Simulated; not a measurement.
How long does r²SCAN take for Ge2SbP3?

The system is a crystal of composition Ge2SbP3. A relaxation of cell and atoms at the r²SCAN+rVV10 level (6 atoms, 6×6×4 k mesh) took 1.7 min, on 2 threads of an Arm Neoverse V1. Every run below took under five minutes.

Starting cell: 6 atoms, space group P-6m2, edges of 4.530, 4.530 and 6.077 Å, angles of 90°, 90° and 120°, 18.00 Å³ per atom. Relaxation of cell and atoms, run with an electronic-structure code. Further output: fields on a grid. Settings: plane waves to 500 eV with PAW; a 6×6×4 k mesh; no spin polarisation. r²SCAN+rVV10 took 1.7 min on 2 threads of an Arm Neoverse V1. Result: relaxed volume 18.50 Å³/atom, no gap.

Starting cell: 6 atoms, space group P-6m2, edges of 4.563, 4.563 and 8.529 Å, angles of 90°, 90° and 120°, 25.64 Å³ per atom. Relaxation of cell and atoms, run with an electronic-structure code. Settings: plane waves to 420 eV with PAW; a 6×6×4 k mesh; no spin polarisation. PBEsol took 89 s on 2 threads of an Arm Neoverse V1. Result: relaxed volume 18.00 Å³/atom, no gap.

The r²SCAN+rVV10 run was launched with:
    dft run input.yaml --threads 2 --pin off --max-ram 2211MiB --backend cpu --events-out ev --progress --plain --runs-dir out

Each time is the wall time of a single run on a host shared with other jobs, which makes it rough. The program was a development build of December 2026, and later builds may differ in speed. Results belong to these settings; their convergence is not shown here.
